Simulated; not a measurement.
C2H2FS at 2 levels of theory: results, times and hardware

C2H2FS (SMILES C=C=[S+]F) has 6 atoms, and is taken here with a charge of +1 and with spin multiplicity 1. A run at the r²SCAN-D4/def2-SVP level (70 basis functions) took 3.3 s, on 1 thread of an AMD EPYC (Zen 3). Every run below took under ten seconds.

Neighbour distances: S–F 1.61 Å, C–S 1.60 Å, C–C 1.28 Å, C–H 1.09 Å. Single points, computed with an electronic-structure code. Each run used 1 thread of an AMD EPYC (Zen 3).

Method     Basis                    Energy (hartree)  Wall time  Notes
r²SCAN-D4  def2-SVP (70 functions)  −574.66492        3.3 s      no search from other starts
HF         STO-3G (26 functions)    −566.84305        0.35 s

No cost ratio is given, since the runs differ in settings.

The r²SCAN-D4/def2-SVP run was launched with:
    dft run input.yaml --threads 1 --pin off --max-ram 2610MiB --events-out events.jsonl --progress --plain --runs-dir runs

Each time is the wall time of a single run on a host shared with other jobs, which makes it rough. The program was a development build of December 2026, and later builds may differ in speed. Unless noted, its times include a search for a lower state from other starts. Results belong to these settings; their convergence is not shown here.
